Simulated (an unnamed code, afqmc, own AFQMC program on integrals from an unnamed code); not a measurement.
# Timings for AlGeH2: PBE and more

AlGeH2 has 4 atoms, and is taken here with a charge of −1 and with spin multiplicity 3, which need not be its ground state.

Neighbour distances: Al–Ge 2.43 Å, Ge–H 1.68 Å. Single points, run with the unnamed code. Settings: unrestricted.

| Method | Basis | Energy (hartree) | Correlation energy (hartree) | Wall time | Hardware | Notes |
| --- | --- | --- | --- | --- | --- | --- |
| PBE | def2-TZVPD (115 functions) | −2320.13903 | – | 17 s | 1 thread, AMD EPYC 7R13 (Zen 3) |  |
| r²SCAN | def2-TZVPD (115 functions) | −2320.55085 | – | 41 s | 1 thread, AMD EPYC 7R13 (Zen 3) |  |
| B3LYP | def2-TZVPD (115 functions) | −2320.65446 | – | 27 s | 1 thread, AMD EPYC 7R13 (Zen 3) |  |
| PBE0 | def2-TZVPD (115 functions) | −2320.20921 | – | 21 s | 1 thread, AMD EPYC 7R13 (Zen 3) |  |
| ωB97M-V | def2-TZVPD (115 functions) | −2320.43522 | – | 95 s | 1 thread, AMD EPYC 7R13 (Zen 3) |  |
| B2PLYP | def2-TZVPD (115 functions) | −2320.04030 | – | 39 s | 1 thread, AMD EPYC 7R13 (Zen 3) | 19 frozen orbitals |
| CCSD(T) | def2-TZVPPD (136 functions) | −2318.60459 | −0.22912 | 20 s | 1 × NVIDIA H100 + 1 thread, AMD EPYC 7R13 (Zen 3) | 19 frozen orbitals |

No ratio to PBE/def2-TZVPD is drawn for the higher levels, because of different hardware or settings or searches for a lower state. The highest filled level lies above zero in at least one run, where the extra charge is then held only by the finite basis. The T1 diagnostic reaches 0.056, so coupled cluster is less dependable here than usual.

The geometry is the same as above. Single point, computed with afqmc (an in-house AFQMC program). Settings: aug-cc-pVDZ (81 functions); unrestricted; 10 correlated electrons; integrals made beforehand; AFQMC/HF (phaseless, with the HF trial state; statistical error 0.93 millihartree). Result: energy −2318.54734 hartree.

The AFQMC/HF/aug-cc-pVDZ run was launched with `afqmc ham --method phaseless --trial hf --walkers 2000 --populations 20 --least-time 40 --time-step 0.005 --steps-per-block 20 --equilibration-blocks 112 --max-blocks 4000 --target-error 0.0009500000000000001 --factor-cut 1e-05 --start spin_pure --seed 9809 --taylor-order 6`.

Each time is the wall time of a single run on a shared host, where other jobs can slow it. Other jobs may have used the GPU too. The unnamed code was a development build of December 2026, and later builds may differ in speed. Unless noted, its times include a search for a lower state from other starts. The results hold for the settings shown, and need not be converged.
